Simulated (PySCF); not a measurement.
The cost of calculations on C5H2F3NO

C5H2F3NO (SMILES N#CCC(=C=O)C(F)(F)F) has 12 atoms, and is taken here as neutral and with spin multiplicity 1. An NMR calculation at the HSE06/pcSseg-1 level (180 basis functions) needed 33 s in PySCF, on 1 thread of an AMD EPYC 9R14 (Zen 4). Every run below took under a minute.

Neighbour distances include: C–F 1.34 Å, C–O 1.15 Å, C–N 1.14 Å, C–C 1.30 to 1.52 Å. NMR calculations, run with PySCF 2.14.0 (with in-house routines). Settings: pcSseg-1 (180 functions); density fitting. Hardware for each run: 1 thread of an AMD EPYC 9R14 (Zen 4).

Method  Mean C shielding (ppm)  Mean H shielding (ppm)  HOMO–LUMO gap (eV)  Wall time  Notes
HSE06   85.6                    28.63                   5.09                33 s
PBE0    86.5                    28.63                   5.88                17 s       also field gradients

No cost ratio is given, since the runs differ in settings.

Times are wall-clock times, each measured once on a shared host, where other jobs can slow it. Results belong to these settings; their convergence is not shown here.
